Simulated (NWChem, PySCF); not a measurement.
# C8H18 at 3 levels of theory: results, times and hardware

C8H18 (SMILES CCC(C)C(C)(C)C) has 26 atoms, and is taken here as neutral and with spin multiplicity 1.

Neighbour distances: C–C 1.52 to 1.55 Å, C–H 1.09 to 1.10 Å. Single points with forces, computed with NWChem 7.3.0.
- HF (def2-SVP, 202 functions): 5.8 min on 1 thread of an Intel Xeon Platinum 8259CL (Cascade Lake); energy −313.20496 hartree, HOMO–LUMO gap 16.26 eV, dipole 0.03 D
- MP2 (STO-3G, 58 functions; 8 frozen orbitals): 35 s on 1 thread of an Intel Xeon 6975P-C (Granite Rapids); energy −310.19027 hartree, correlation energy −0.41847 hartree

No cost ratio is given, since the runs differ in hardware and settings.

Another geometry was used too. Neighbour distances: C–C 1.52 to 1.56 Å, C–H 1.10 to 1.11 Å. NMR calculation, run with PySCF 2.14.0 (with in-house routines). Settings: pcSseg-1 (226 functions); density fitting; continuum solvent, methanol; PBE0. Result: mean C shielding 157.4 ppm, mean H shielding 30.37 ppm, HOMO–LUMO gap 9.81 eV.

The MP2/STO-3G run was launched with `python run.py`.

Each time is the wall time of a single run on a host shared with other jobs, which makes it rough. Results belong to these settings; their convergence is not shown here.
